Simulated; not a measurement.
# Timings for C3H5BS: r²SCANh and CCSD(T)

C3H5BS has 10 atoms, and is taken here with a charge of −1 and with spin multiplicity 2. A run at the CCSD(T)/6-31G level (59 basis functions) finished in 6.0 s, on 2 threads of an Arm Neoverse V1.

Neighbour distances include: C–S 1.68 Å, C–C 1.32 to 1.52 Å, B–C 1.50 Å, S–H 1.35 Å. Single point, run with an electronic-structure code. Settings: 6-31G (59 functions); restricted open-shell. CCSD(T) (9 frozen orbitals) took 6.0 s on 2 threads of an Arm Neoverse V1. Result: energy −538.90100 hartree, correlation energy −0.43841 hartree.

Another geometry was used too. Neighbour distances include: C–S 1.61 Å, C–C 1.40 to 1.65 Å, B–C 1.51 Å, S–H 1.23 Å. The geometry need not be a minimum. Single point with forces, run with an electronic-structure code. Settings: cc-pVDZ (99 functions); unrestricted. r²SCANh-D4 took 7.0 s on 2 threads of an Arm Neoverse V1. Result: energy −540.12417 hartree.

The CCSD(T)/6-31G run was launched with `dft run in.yaml --threads 2 --pin off --events-out ev --progress --plain --max-ram 4352MiB`.

Each time is the wall time of a single run on a shared host, where other jobs can slow it. The times of the program are those of a development build of December 2026. Unless noted, its times include a search for a lower state from other starts. Results belong to these settings; their convergence is not shown here.
